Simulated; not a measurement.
# CH5FGaGe: results and run times by method

CH5FGaGe has 9 atoms, and is taken here with a charge of +1 and with spin multiplicity 3, which need not be its ground state. A run at the PBE0/def2-TZVPD level (230 basis functions) finished in 1.7 min, on 2 threads of an AMD EPYC 7R43 (Zen 3).

Neighbour distances include: Ge–F 1.91 Å, Ga–F 2.03 Å, Ge–C 1.93 Å, Ge–H 1.53 Å. Single point, computed with an electronic-structure code. Settings: def2-TZVPD (230 functions); unrestricted. PBE0 took 1.7 min on 2 threads of an AMD EPYC 7R43 (Zen 3). Result: energy −4141.86271 hartree.

Another geometry was used too. Neighbour distances include: Ge–F 2.08 Å, Ga–F 2.15 Å, Ge–C 1.96 Å, Ge–H 1.51 Å. Single point, computed with an electronic-structure code. Settings: def2-SVP (117 functions); unrestricted; no search from other starts. r²SCAN-D4 took 15 s on 2 threads of an AMD EPYC 7R43 (Zen 3). Result: energy −4141.75368 hartree.

The PBE0/def2-TZVPD run was launched with `dft run input.yaml --threads 2 --pin off --max-ram 4350MiB --events-out events.jsonl --progress --plain --runs-dir runs`.

Times are wall-clock times, each measured once on a host shared with other jobs, which makes it rough. The program was a development build of December 2026, and later builds may differ in speed. Unless noted, its times include a search for a lower state from other starts. The results hold for the settings shown, and need not be converged.
